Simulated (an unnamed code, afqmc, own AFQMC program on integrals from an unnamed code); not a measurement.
Timings for GaAl2H: PBE, CCSDTQ and more

GaAl2H has 4 atoms, and is taken here as neutral and with spin multiplicity 1. A run at the CCSDTQ/cc-pVDZ level (68 basis functions) took 35 s in the unnamed code, on one NVIDIA H100 GPU and 2 threads of an AMD EPYC 7R13 (Zen 3).

Neighbour distances: Ga–Al 2.70 Å, Ga–H 1.62 Å. Single points, run with the unnamed code.

Method    Basis                    Energy (hartree)  Correlation energy (hartree)  Wall time  Hardware                                            Notes
LDA       cc-pVTZ (125 functions)  −2405.14138       –                             22 s       1 thread, AMD EPYC 7R13 (Zen 3)                     unrestricted
PBE       cc-pVTZ (125 functions)  −2409.71756       –                             47 s       1 thread, AMD EPYC 7R13 (Zen 3)                     unrestricted
r²SCAN    cc-pVTZ (125 functions)  −2410.20795       –                             2.2 min    1 thread, AMD EPYC 7R13 (Zen 3)                     unrestricted
HF        cc-pVTZ (125 functions)  −2407.65617       –                             47 s       1 thread, AMD EPYC 7R13 (Zen 3)                     unrestricted
B3LYP     cc-pVTZ (125 functions)  −2410.37368       –                             42 s       1 thread, AMD EPYC 7R13 (Zen 3)                     unrestricted
PBE0      cc-pVTZ (125 functions)  −2409.79727       –                             56 s       1 thread, AMD EPYC 7R13 (Zen 3)                     unrestricted
ωB97M-V   cc-pVTZ (125 functions)  −2410.13938       –                             1.9 min    1 thread, AMD EPYC 7R13 (Zen 3)                     unrestricted
B2PLYP    cc-pVTZ (125 functions)  −2409.62531       –                             60 s       1 thread, AMD EPYC 7R13 (Zen 3)                     24 frozen orbitals; unrestricted
RPA@PBE   cc-pVTZ (125 functions)  −2407.98214       −0.38143                      68 s       1 thread, AMD EPYC 7R13 (Zen 3)                     24 frozen orbitals; unrestricted
CCSD(T)   cc-pVTZ (125 functions)  −2407.86260       −0.22495                      14 s       1 thread, AMD EPYC 7R13 (Zen 3)                     24 frozen orbitals
CCSDT(Q)  cc-pVTZ (125 functions)  −2407.86514       −0.22749                      23 s       1 × NVIDIA H100 + 2 threads, AMD EPYC 7R13 (Zen 3)  24 frozen orbitals
CCSDTQ    cc-pVDZ (68 functions)   −2407.75559       −0.20067                      35 s       1 × NVIDIA H100 + 2 threads, AMD EPYC 7R13 (Zen 3)  24 frozen orbitals

No ratio to PBE/cc-pVTZ is drawn for the higher levels, because of different hardware or settings or searches for a lower state. ⟨S²⟩ of the unrestricted determinant reaches 1.33, against 0.00 for a pure spin state. CCSDT(Q)/cc-pVTZ lies 2.54 millihartree below CCSD(T)/cc-pVTZ.

The geometry is the same as above. Single point, run with afqmc (an in-house AFQMC program). Settings: cc-pVDZ (68 functions); 10 correlated electrons; integrals made beforehand. AFQMC/CISD (phaseless, with the CISD trial state; statistical error 0.55 millihartree) result: energy −2407.75368 hartree.

The CCSDTQ/cc-pVDZ run was launched with:
    dft run in.yaml --threads 2 --pin off --events-out ev --progress --plain --max-ram 24576MiB --backend cuda --devices 0, --max-vram 18GiB

Each time is the wall time of a single run on a shared host, where other jobs can slow it. Other jobs may have used the GPU too. The times of the unnamed code are those of a development build of December 2026. Unless noted, its times include a search for a lower state from other starts. Results belong to these settings; their convergence is not shown here.
